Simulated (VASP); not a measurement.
# Timings for Ir: PBE, r²SCAN and more

The system is a crystal of composition Ir. A relaxation of cell and atoms at the r²SCAN level (1 atom, 8×8×8 k mesh) took 3.1 min in VASP, with 1 MPI rank on an AMD EPYC 7R13 (Zen 3). Every run below took under five minutes.

Starting cell: 1 atom, space group Pm-3m, edges of 2.465 Å, angles of 90°, 14.97 Å³ per atom. Relaxations of cell and atoms, computed with VASP 6.6.1. Settings: an 8×8×8 k mesh; no spin polarisation.
- PBE (plane waves to 600 eV with PAW (Ir)): 39 s with 1 MPI rank on an AMD EPYC 7R13 (Zen 3); relaxed volume 16.95 Å³/atom, no gap
- PBEsol (plane waves to 500 eV with PAW (Ir)): 19 s with 1 MPI rank on an Intel Xeon Platinum 8481C (Sapphire Rapids); relaxed volume 16.38 Å³/atom, no gap
- r²SCAN (plane waves to 600 eV with PAW (Ir)): 3.1 min with 1 MPI rank on an AMD EPYC 7R13 (Zen 3); relaxed volume 16.66 Å³/atom, no gap

No ratio to PBE is drawn for r²SCAN, since the runs differ in settings. The cell relaxes to 16.66 Å³ per atom with r²SCAN, against 16.95 with PBE. The time of r²SCAN includes a first step with PBE, which took 7.7 s.

Each step of the r²SCAN run was launched with `mpirun -np 1 vasp_std > vasp.out`.

Each time is the wall time of a single run on a host shared with other jobs, which makes it rough. Results belong to these settings; their convergence is not shown here.
